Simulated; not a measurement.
The cost of calculations on CoHCl

CoHCl has 3 atoms, and is taken here with a charge of +1 and with spin multiplicity 5, which need not be its ground state. A run at the BCCD/STO-3G level (28 basis functions) needed 3.0 s, on 1 thread of an Arm Neoverse V1. Every run below took under a minute.

Neighbour distances: Co–Cl 2.15 Å, Co–H 1.57 Å. Single points, run with an electronic-structure code. Each run used 1 thread of an Arm Neoverse V1.

Method   Basis                    Energy (hartree)  Correlation energy (hartree)  Wall time  Notes
LDA      def2-SVP (54 functions)  −1838.80370       –                             6.5 s      unrestricted
PBE      def2-SVP (54 functions)  −1842.45384       –                             15 s       unrestricted
r²SCAN   def2-SVP (54 functions)  −1842.84143       –                             37 s       unrestricted
HF       def2-SVP (54 functions)  −1840.82849       –                             12 s       unrestricted
B3LYP    def2-SVP (54 functions)  −1842.92286       –                             10 s       unrestricted
PBE0     def2-SVP (54 functions)  −1842.48340       –                             16 s       unrestricted
ωB97M-V  def2-SVP (54 functions)  −1842.75462       –                             57 s       unrestricted
B2PLYP   def2-SVP (54 functions)  −1842.38995       –                             58 s       14 frozen orbitals; unrestricted
MP2      STO-3G (28 functions)    −1821.53274       −0.05863                      2.7 s      10 frozen orbitals; restricted open-shell; also forces
RPA@PBE  def2-SVP (54 functions)  −1841.31324       −0.63257                      17 s       14 frozen orbitals; unrestricted
BCCD     STO-3G (28 functions)    −1821.52587       −0.04741                      3.0 s      14 frozen orbitals; unrestricted

No ratio to PBE/def2-SVP is drawn for the higher levels, because of different settings or searches for a lower state.

The BCCD/STO-3G run was launched with:
    dft run in.yaml --threads 1 --pin off --events-out ev --progress --plain --max-ram 2393MiB

Times are wall-clock times, each measured once on a host shared with other jobs, which makes it rough. The times of the program are those of a development build of December 2026. Unless noted, its times include a search for a lower state from other starts. The results hold for the settings shown, and need not be converged.
